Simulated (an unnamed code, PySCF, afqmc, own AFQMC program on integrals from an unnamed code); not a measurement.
# The cost of calculations on C3H5

C3H5 has 8 atoms, and is taken here as neutral and with spin multiplicity 2. A run at the CCSD(T)/def2-QZVPP level (321 basis functions) needed 27 s in the unnamed code, on one NVIDIA H100 GPU and 1 thread of an AMD EPYC 7R13 (Zen 3).

Neighbour distances: C–C 1.31 to 1.46 Å, C–H 1.10 to 1.11 Å. Single points, computed with the unnamed code. Settings: unrestricted.

| Method | Basis | Energy (hartree) | Correlation energy (hartree) | Wall time | Hardware | Notes |
| --- | --- | --- | --- | --- | --- | --- |
| PBE | def2-TZVP (123 functions) | −117.10339 | – | 2.2 s | 1 thread, AMD EPYC 7R13 (Zen 3) |  |
| r²SCAN | def2-TZVP (123 functions) | −117.19593 | – | 4.2 s | 1 thread, AMD EPYC 7R13 (Zen 3) |  |
| B3LYP | def2-TZVP (123 functions) | −117.27753 | – | 2.4 s | 1 thread, AMD EPYC 7R13 (Zen 3) |  |
| PBE0 | def2-TZVP (123 functions) | −117.12001 | – | 2.6 s | 1 thread, AMD EPYC 7R13 (Zen 3) |  |
| ωB97M-V | def2-TZVP (123 functions) | −117.19793 | – | 7.5 s | 1 thread, AMD EPYC 7R13 (Zen 3) |  |
| B2PLYP | def2-TZVP (123 functions) | −117.15033 | – | 3.9 s | 1 thread, AMD EPYC 7R13 (Zen 3) | 3 frozen orbitals |
| CCSD(T) | def2-TZVPP (163 functions) | −117.00219 | −0.52324 | 11 s | 1 × NVIDIA H100 + 1 thread, AMD EPYC 7R13 (Zen 3) | 3 frozen orbitals |
| CCSD(T) | def2-QZVPP (321 functions) | −117.03397 | −0.54971 | 27 s | 1 × NVIDIA H100 + 1 thread, AMD EPYC 7R13 (Zen 3) | 3 frozen orbitals |

No ratio to PBE/def2-TZVP is drawn for the higher levels, because of different hardware or settings or searches for a lower state. ⟨S²⟩ of the unrestricted determinant reaches 0.93, against 0.75 for a pure spin state.

The geometry is the same as above. Single point, run with afqmc (an in-house AFQMC program). Settings: def2-TZVP (123 functions); unrestricted; 17 correlated electrons; integrals made beforehand. AFQMC/CISD (phaseless, with the CISD trial state; statistical error 0.37 millihartree) result: energy −116.99129 hartree.

Another geometry was used too. Neighbour distances: C–C 1.30 to 1.46 Å, C–H 1.09 to 1.10 Å. Single points, computed with PySCF 2.14.0. Settings: unrestricted. Each one ran with 4 threads of an Arm Neoverse V1.

| Method | Basis | Energy (hartree) | Correlation energy (hartree) | Dipole (D) |
| --- | --- | --- | --- | --- |
| PBE | def2-TZVPD (156 functions) | −117.10368 | – | 0.94 |
| B3LYP | aug-cc-pVTZ (253 functions) | −117.27787 | – | 0.93 |
| MP2 | aug-cc-pVTZ (253 functions) | −116.99881 | −0.52141 | – |
| CCSD(T) | aug-cc-pVDZ (114 functions) | −116.90811 | −0.46036 | – |

⟨S²⟩ of the unrestricted determinant reaches 0.91, against 0.75 for a pure spin state.

Neighbour distances at the start: C–C 1.32 to 1.50 Å, C–H 1.08 to 1.09 Å. Geometry optimisation, computed with the unnamed code. Settings: def2-SVP (67 functions); unrestricted. PBE0 took 21 s on one NVIDIA H100 GPU and 1 thread of an AMD EPYC 7R13 (Zen 3). Result: energy −116.99365 hartree, dipole 0.93 D.

The CCSD(T)/def2-QZVPP run was launched with `dft run in.yaml --threads 1 --pin off --events-out ev --progress --plain --max-ram 24576MiB --backend cuda --devices 0, --max-vram 18GiB`.

Each time is the wall time of a single run on a host shared with other jobs, which makes it rough. Other jobs may have used the GPU too. The times of the unnamed code are those of a development build of December 2026. Unless noted, its times include a search for a lower state from other starts. Results belong to these settings; their convergence is not shown here.
